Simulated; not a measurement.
The cost of calculations on ZrH2S2Cl2

ZrH2S2Cl2 (SMILES [SH][Zr]([SH])([Cl])[Cl]) has 7 atoms, and is taken here as neutral and with spin multiplicity 1. A run at the CCSD(T)/def2-TZVPP level (252 basis functions) took 5.0 min, on 4 threads of an Arm Neoverse V1. Every run below took under ten minutes.

Neighbour distances: Zr–Cl 2.33 Å, Zr–S 2.41 to 2.42 Å, S–H 1.35 Å. Single points, run with an electronic-structure code. Settings: core potential. Each one ran with 4 threads of an Arm Neoverse V1.

Method     Basis                       Energy (hartree)  Correlation energy (hartree)  HOMO–LUMO gap (eV)  Dipole (D)  Wall time  Notes
LDA        def2-TZVPP (252 functions)  −1759.53790       –                             3.50                –           1.9 s
revPBE-D4  def2-TZVPP (252 functions)  −1765.11095       –                             3.58                –           3.2 s
B97M-V     def2-TZVPP (252 functions)  −1764.94311       –                             4.10                –           18 s
r²SCAN-D4  def2-TZVPP (252 functions)  −1765.28388       –                             3.99                0.73        10 s       also forces
HSE06-D4   def2-TZVPP (252 functions)  −1764.74881       –                             4.77                –           7.0 s
PBE0-D4    def2-TZVPP (252 functions)  −1764.78012       –                             5.55                –           6.5 s
ωB97X-V    def2-TZVPP (252 functions)  −1765.07015       –                             9.97                –           16 s
B2PLYP     def2-TZVPP (252 functions)  −1764.76855       –                             –                   –           9.5 s      20 frozen orbitals
MP2        def2-QZVPP (421 functions)  −1763.33999       −1.20569                      –                   –           29 s       20 frozen orbitals
RPA@PBE    def2-TZVPP (252 functions)  −1763.74327       −1.74360                      –                   –           8.0 s      20 frozen orbitals
CCSD(T)    def2-TZVPP (252 functions)  −1763.27714       −1.19484                      –                   –           5.0 min    20 frozen orbitals

With matching settings and hardware, B2PLYP/def2-TZVPP took about 5.0 times as long as LDA/def2-TZVPP, RPA@PBE/def2-TZVPP about 4.2 times and CCSD(T)/def2-TZVPP about 160 times. No ratio to LDA/def2-TZVPP is drawn for r²SCAN-D4/def2-TZVPP or MP2/def2-QZVPP, since the runs differ in settings.

The CCSD(T)/def2-TZVPP run was launched with:
    dft run in.yaml --threads 4 --pin off --events-out ev --progress --plain --max-ram 10444MiB

Each time is the wall time of a single run on a shared host, where other jobs can slow it. The times of the program are those of a development build of December 2026. Unless noted, its times include a search for a lower state from other starts. Results belong to these settings; their convergence is not shown here.
